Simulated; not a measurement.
How long does CCSD(T) take for Li4?

Li4 has 4 atoms, and is taken here with a charge of +1 and with spin multiplicity 4, which need not be its ground state. A run at the CCSD(T)/def2-TZVPP level (76 basis functions) needed 0.90 s, on 4 threads of an Arm Neoverse V1, building on an earlier run. Every run below took under ten seconds.

No bond of normal length joins Li, Li, Li and Li, which come within 3.43 Å. Single points, run with an electronic-structure code. Settings: unrestricted; no search from other starts; started from an earlier run. Each one ran with 4 threads of an Arm Neoverse V1.

Method     Basis                      Energy (hartree)  Correlation energy (hartree)  Wall time  Notes
PBE        def2-TZVP (56 functions)   −29.72187         –                             0.45 s
B97M-V     def2-TZVP (56 functions)   −29.90336         –                             1.8 s
r²SCAN     def2-TZVP (56 functions)   −29.80004         –                             1.1 s
HF         def2-TZVP (56 functions)   −29.59727         –                             0.15 s
BHLYP      def2-TZVP (56 functions)   −29.80133         –                             0.45 s
CAM-B3LYP  def2-TZVP (56 functions)   −29.74894         –                             0.55 s
r²SCANh    def2-TZVP (56 functions)   −29.79852         –                             1.1 s
MP2        def2-TZVP (56 functions)   −29.72476         −0.12749                      0.15 s     no frozen orbitals
RPA@PBE    def2-TZVP (56 functions)   −29.89703         −0.30896                      0.55 s     no frozen orbitals
CCSD(T)    def2-TZVPP (76 functions)  −29.75283         −0.15232                      0.90 s     no frozen orbitals

No ratio to PBE/def2-TZVP is drawn for the higher levels, because of different settings or a start from an earlier run.

The CCSD(T)/def2-TZVPP run was launched with:
    dft run in.yaml --threads 4 --pin off --events-out ev --progress --plain --max-ram 3916MiB

Times are wall-clock times, each measured once on a shared host, where other jobs can slow it. The program was a development build of December 2026, and later builds may differ in speed. The results hold for the settings shown, and need not be converged.
